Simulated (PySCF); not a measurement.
# How long does CCSD(T) take for HfH2O2F2?

HfH2O2F2 has 7 atoms, and is taken here as neutral and with spin multiplicity 1. A run at the CCSD(T)/def2-SVP level (98 basis functions) took 2.9 min in PySCF, on 1 thread of an Intel Xeon at 2.5 GHz (Skylake/Cascade Lake). Every run below took under five minutes.

Neighbour distances: Hf–F 1.86 Å, Hf–O 1.86 Å, Hf–H 2.41 to 2.42 Å, O–H 0.97 Å. Single points, computed with PySCF 2.14.0. Settings: core potential. Each one ran with 1 thread of an Intel Xeon at 2.5 GHz (Skylake/Cascade Lake).
- BLYP (def2-TZVP, 176 functions; also forces): 3.3 min; energy −399.74341 hartree, HOMO–LUMO gap 5.81 eV, dipole 0.76 D
- HF (def2-TZVP, 176 functions; also forces): 2.3 min; energy −397.68547 hartree, HOMO–LUMO gap 15.28 eV, dipole 0.85 D
- PBE0 (def2-SVP, 98 functions; also forces): 77 s; energy −398.98681 hartree, HOMO–LUMO gap 8.46 eV, dipole 0.89 D
- CCSD(T) (def2-SVP, 98 functions; 4 frozen orbitals): 2.9 min; energy −398.23130 hartree, correlation energy −1.00624 hartree

No ratio to BLYP/def2-TZVP is drawn for PBE0/def2-SVP or CCSD(T)/def2-SVP, since the runs differ in settings.

The CCSD(T)/def2-SVP run was launched with `OMP_NUM_THREADS=1 python job.py`.

Each time is the wall time of a single run on a host shared with other jobs, which makes it rough. The results hold for the settings shown, and need not be converged.
